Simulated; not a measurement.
# Ti3Ta: results and run times by method

The system is a crystal of composition Ti3Ta. A run at the r²SCAN level (4 atoms, 6×18×18 k mesh) finished in 3.7 min, on 1 thread of an Intel Xeon 6975P-C (Granite Rapids). Every run below took under five minutes.

Cell: 4 atoms, space group Amm2, edges of 9.493, 2.903 and 2.903 Å, angles of 61.8°, 90° and 90°, 17.63 Å³ per atom. Single points with forces, stress, bands on a path, DOS, Bader charges and populations, run with an electronic-structure code. Settings: a 6×18×18 k mesh; no spin polarisation. Hardware for each run: 1 thread of an Intel Xeon 6975P-C (Granite Rapids).

| Method | Basis | Gap (eV) | Pressure (GPa) | Largest force (eV/Å) | Wall time | Notes |
| --- | --- | --- | --- | --- | --- | --- |
| PBE | PAW, 420 eV | none | 0.0 | 0.004 | 2.0 min |  |
| r²SCAN | PAW, 500 eV | none | −1.0 | 0.015 | 3.7 min | also fields on a grid |

No cost ratio is given, since the runs differ in settings.

The r²SCAN run was launched with `dft run input.yaml --threads 1 --pin off --max-ram 2560MiB --backend cpu --events-out ev --progress --plain --runs-dir out`.

Each time is the wall time of a single run on a shared host, where other jobs can slow it. The program was a development build of December 2026, and later builds may differ in speed. Results belong to these settings; their convergence is not shown here.
